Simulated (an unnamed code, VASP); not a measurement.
# GaN: results and run times by method

The system is a crystal of composition GaN. A run at the G₀W₀+BSE@PBE level (2 atoms, 8×8×8 k mesh) needed 32 min in VASP, with 4 MPI ranks on an Intel Xeon Platinum 8488C (Sapphire Rapids).

Cell: 2 atoms, space group F-43m, edges of 3.187 Å, angles of 60°, 11.44 Å³ per atom. Single points, computed with VASP 6.6.1. Settings: no spin polarisation.

| Method | Basis | k mesh | Gap (eV) | Lowest direct exciton (eV) | Pressure (GPa) | Correlation energy (eV/atom) | Wall time | Hardware | Notes |
| --- | --- | --- | --- | --- | --- | --- | --- | --- | --- |
| PBE-D4 | PAW (Ga_d, N), 520 eV | 10×10×10 | 1.72 | – | −0.6 | – | 10 s | 1 MPI rank, Intel Xeon 6975P-C (Granite Rapids) |  |
| PBEsol-D3(BJ) | PAW (Ga_d, N), 520 eV | 10×10×10 | 1.68 | – | −4.4 | – | 34 s | 1 MPI rank, Intel Xeon 6975P-C (Granite Rapids) |  |
| r²SCAN+rVV10 | PAW (Ga_d, N), 520 eV | 10×10×10 | 2.09 | – | −1.2 | – | 35 s | 1 MPI rank, Intel Xeon 6975P-C (Granite Rapids) |  |
| HF-D3(BJ) | PAW (Ga_d, N), 520 eV | 5×5×5 | 10.65 | – | −14.8 | – | 6.0 min | 1 MPI rank, Intel Xeon 6975P-C (Granite Rapids) |  |
| B3LYP | PAW (Ga_d, N), 520 eV | 6×6×6 | 3.40 | – | 5.3 | – | 33 min | 1 MPI rank, Intel Xeon Platinum 8259CL (Cascade Lake) | also fields on a grid |
| HSE06 | PAW (Ga_d, N), 520 eV | 8×8×8 | 2.97 | – | −1.3 | – | 80 min | 1 MPI rank, AMD EPYC (Zen 5) |  |
| PBE0 | PAW (Ga_d, N), 520 eV | 8×8×8 | 3.65 | – | −1.4 | – | 28 min | 4 MPI ranks, Intel Xeon Platinum 8488C (Sapphire Rapids) | PRECFOCK = Fast; also bands on a path |
| RPA@PBE | PAW (Ga_d_GW, N_GW), 500 eV | 3×3×3 | – | – | – | −10.104 | 2.3 min | 4 MPI ranks, Intel Xeon Platinum 8488C (Sapphire Rapids) | response to 333 eV, extrapolated |
| G₀W₀@PBE | PAW (Ga_d_GW, N_GW), 450 eV | 2×2×2 | 2.29 | – | – | – | 11 s | 4 MPI ranks, Intel Xeon 6975P-C (Granite Rapids) | 520 bands; screening to 300 eV; PRECFOCK = Fast |
| evGW₀@HSE03 | PAW (Ga_d_GW, N_GW), 500 eV | 4×4×4 | 3.47 | – | – | – | 5.6 min | 4 MPI ranks, Intel Xeon Platinum 8488C (Sapphire Rapids) | 152 bands; screening to 200 eV; 4 iterations; PRECFOCK = Fast |
| evGW₀@r²SCAN | PAW (Ga_d_GW, N_GW), 500 eV | 4×4×4 | 3.21 | – | – | – | 2.6 min | 4 MPI ranks, Intel Xeon Platinum 8488C (Sapphire Rapids) | 152 bands; screening to 200 eV; 4 iterations; PRECFOCK = Fast |
| G₀W₀+BSE@PBE | PAW (Ga_d_GW, N_GW), 420 eV | 8×8×8 | 2.86 | 2.55 | – | – | 32 min | 4 MPI ranks, Intel Xeon Platinum 8488C (Sapphire Rapids) | 109 bands; screening to 160 eV; BSE over 6 filled and 8 empty bands; PRECFOCK = Fast in GW |

No ratio to PBE-D4 is drawn for the higher levels, because of different hardware or settings or possibly different loads on the hosts. The gap is 0.37 eV wider with r²SCAN+rVV10 than with PBE-D4. The 2.29 eV of G₀W₀@PBE is a quasiparticle gap; its starting point has 1.49 eV. The exciton of G₀W₀+BSE@PBE is to be compared with that run's direct quasiparticle gap of 2.86 eV. The times of r²SCAN+rVV10, HF-D3(BJ), B3LYP, HSE06 and PBE0 include a first step with PBE, which took 6.4 s, 2.4 s, 10 s, 8.3 s and 4.6 s. Of the 32 min for G₀W₀+BSE@PBE, the GW step itself took 11 min and the BSE step took 22 min. A busy host probably lengthened the run of r²SCAN+rVV10.

The starting cell is the same as above. Relaxations of cell and atoms, computed with the unnamed code. Settings: no spin polarisation.

| Method | Basis | k mesh | Relaxed volume (Å³/atom) | Gap (eV) | Notes |
| --- | --- | --- | --- | --- | --- |
| PBE | PAW, 420 eV | 10×10×10 | 11.76 | 1.54 |  |
| r²SCAN | PAW (an earlier set), 500 eV | 10×10×10 | 11.38 | 2.17 | also fields on a grid |
| HF | PAW, 420 eV | 5×5×5 | 11.41 | 10.55 | also fields on a grid |
| PBE0 | PAW, 420 eV | 5×5×5 | 11.36 | 3.73 | also fields on a grid |

No ratio to PBE is drawn for r²SCAN or PBE0, since the runs differ in hardware or settings.

Another cell: 2 atoms, space group F-43m, edges of 3.180 Å, angles of 60°, 11.37 Å³ per atom. Single points, run with the unnamed code.

| Method | Basis | k mesh | Gap (eV) | Pressure (GPa) | Notes |
| --- | --- | --- | --- | --- | --- |
| PBE | PAW, 420 eV | 6×6×6 | 1.75 | 6.2 | no spin polarisation; also forces and stress |
| r²SCAN+SOC | fully relativistic PAW, 500 eV | 10×10×10 | 2.17 | 0.0 | noncollinear spin; also forces, stress and bands on a path |
| HSE06 | PAW, 420 eV | 6×6×6 | 3.01 | 0.0 | no spin polarisation; also forces, stress and bands on a path |
| G₀W₀@PBE | PAW, 420 eV | 6×6×6 | 2.84 | – | 242 empty bands; screening to 260 eV; contour deformation; no spin polarisation |

No ratio to PBE is drawn for r²SCAN+SOC, HSE06 or G₀W₀@PBE, since the runs differ in hardware and settings. The gap is 1.26 eV wider with HSE06 than with PBE. The 2.84 eV of G₀W₀@PBE is a quasiparticle gap; its starting point has 1.75 eV.

Each step of the G₀W₀+BSE@PBE run was launched with `mpirun -np 4 vasp_std > vasp.out`.

Each time is the wall time of a single run on a shared host, where other jobs can slow it. Gaps are read on the k mesh, which can miss the band edges. The 2×2×2 and 3×3×3 meshes are coarse, and a denser one would cost more. The results hold for the settings shown, and need not be converged.
